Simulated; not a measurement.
# LaHf7HO16: results and run times by method

The system is a supercell of composition LaHf7HO16. A run at the HSE06 level (25 atoms, 1×1×1 shifted k mesh) finished in 19 s, on one NVIDIA H100 GPU and 2 threads of an AMD EPYC 7R13 (Zen 3), building on an earlier run. Every run below took under a minute.

Cell: 25 atoms, edges of 7.471, 6.784 and 7.336 Å, angles of 63.8°, 65.7° and 61.7°, 11.36 Å³ per atom. Single points with forces, run with an electronic-structure code. Settings: a 1×1×1 shifted k mesh; no spin polarisation. Each run used one NVIDIA H100 GPU and 2 threads of an AMD EPYC 7R13 (Zen 3).

| Method | Basis | Gap (eV) | Largest force (eV/Å) | Wall time | Notes |
| --- | --- | --- | --- | --- | --- |
| PBE | PAW (an earlier set), 550 eV | 4.49 | 0.024 | 9.4 s |  |
| r²SCAN | PAW (an earlier set), 500 eV | 4.98 | 0.460 | 9.0 s |  |
| HSE06 | PAW (an earlier set), 420 eV | 6.17 | 0.578 | 19 s | started from an earlier run; also populations and analysis of states |

No ratio to PBE is drawn for r²SCAN or HSE06, since the runs differ in settings.

Times are wall-clock times, each measured once on a shared host, where other jobs can slow it. Other jobs may have used the GPU too. The times of the program are those of a development build of December 2026. Gaps lie between the cell's highest filled and lowest empty level on the k mesh. The 1×1×1 mesh is coarse, and a denser one would cost more. Results belong to these settings; their convergence is not shown here.
